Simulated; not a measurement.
# Timings for B2SiH2OF: HF and r²SCAN

B2SiH2OF (SMILES F.[O][B]B[Si]) has 7 atoms, and is taken here as neutral and with spin multiplicity 2. A run at the r²SCAN-D4/def2-SVP level (84 basis functions) finished in 5.4 s, on 1 thread of an Arm Neoverse V2.

Neighbour distances include: B–Si 1.92 Å, B–O 1.21 Å, B–B 1.60 Å, F–H 0.97 Å. No bond of normal length joins B2SiHO and HF, which come within 1.50 Å. Single points, computed with an electronic-structure code. Settings: unrestricted. Each run used 1 thread of an Arm Neoverse V2.
- r²SCAN-D4 (def2-SVP, 84 functions; no search from other starts): 5.4 s; energy −514.99745 hartree
- HF (STO-3G, 31 functions): 0.58 s; energy −507.29846 hartree

No cost ratio is given, since the runs differ in settings.

The r²SCAN-D4/def2-SVP run was launched with `dft run input.yaml --threads 1 --pin off --max-ram 2610MiB --events-out events.jsonl --progress --plain --runs-dir runs`.

Each time is the wall time of a single run on a shared host, where other jobs can slow it. The program was a development build of December 2026, and later builds may differ in speed. Unless noted, its times include a search for a lower state from other starts. The results hold for the settings shown, and need not be converged.
